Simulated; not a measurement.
# How long does CCSD(T) take for CH6BNSi?

CH6BNSi (SMILES BN1C[SiH2]1) has 10 atoms, and is taken here as neutral and with spin multiplicity 1. A run at the CCSD(T)/def2-TZVPP level (219 basis functions) took 61 s, on 2 threads of an AMD EPYC 7B13 (Zen 3). Every run below took under five minutes.

Neighbour distances include: Si–N 1.71 Å, Si–C 1.84 Å, C–N 1.48 Å, B–N 1.39 Å. Single points, run with an electronic-structure code. Hardware for each run: 2 threads of an AMD EPYC 7B13 (Zen 3).

| Method | Basis | Energy (hartree) | Correlation energy (hartree) | HOMO–LUMO gap (eV) | Dipole (D) | Wall time | Notes |
| --- | --- | --- | --- | --- | --- | --- | --- |
| LDA | def2-TZVPP (219 functions) | −408.55960 | – | 5.47 | – | 1.4 s |  |
| revPBE-D4 | def2-TZVPP (219 functions) | −410.77369 | – | 5.55 | – | 2.1 s |  |
| B97M-V | def2-TZVPP (219 functions) | −410.77881 | – | 6.00 | – | 8.5 s |  |
| r²SCAN-D4 | def2-TZVPP (219 functions) | −410.74959 | – | 6.06 | 2.19 | 5.5 s | also forces |
| HSE06-D4 | def2-TZVPP (219 functions) | −410.56651 | – | 6.84 | – | 3.2 s |  |
| LC-ωPBE | def2-TZVPP (219 functions) | −410.67521 | – | 12.50 | – | 2.8 s |  |
| PBE0-D4 | def2-TZVPP (219 functions) | −410.58087 | – | 7.62 | – | 3.1 s |  |
| B2PLYP | def2-TZVPP (219 functions) | −410.62069 | – | – | – | 5.5 s | 8 frozen orbitals |
| MP2 | def2-QZVPP (421 functions) | −410.12355 | −0.63757 | – | – | 21 s | 8 frozen orbitals |
| RPA@PBE | def2-TZVPP (219 functions) | −410.45754 | −1.03396 | – | – | 5.5 s | 8 frozen orbitals |
| CCSD(T) | def2-TZVPP (219 functions) | −410.13532 | −0.66445 | – | – | 61 s | 8 frozen orbitals |

On like hardware and at like settings, B2PLYP/def2-TZVPP took about 4.1 times as long as LDA/def2-TZVPP, RPA@PBE/def2-TZVPP about 4.1 times and CCSD(T)/def2-TZVPP about 45 times. No ratio to LDA/def2-TZVPP is drawn for r²SCAN-D4/def2-TZVPP or MP2/def2-QZVPP, since the runs differ in settings.

The CCSD(T)/def2-TZVPP run was launched with `dft run in.yaml --threads 2 --pin off --events-out ev --progress --plain --max-ram 4352MiB`.

Times are wall-clock times, each measured once on a host shared with other jobs, which makes it rough. The times of the program are those of a development build of December 2026. Unless noted, its times include a search for a lower state from other starts. Results belong to these settings; their convergence is not shown here.
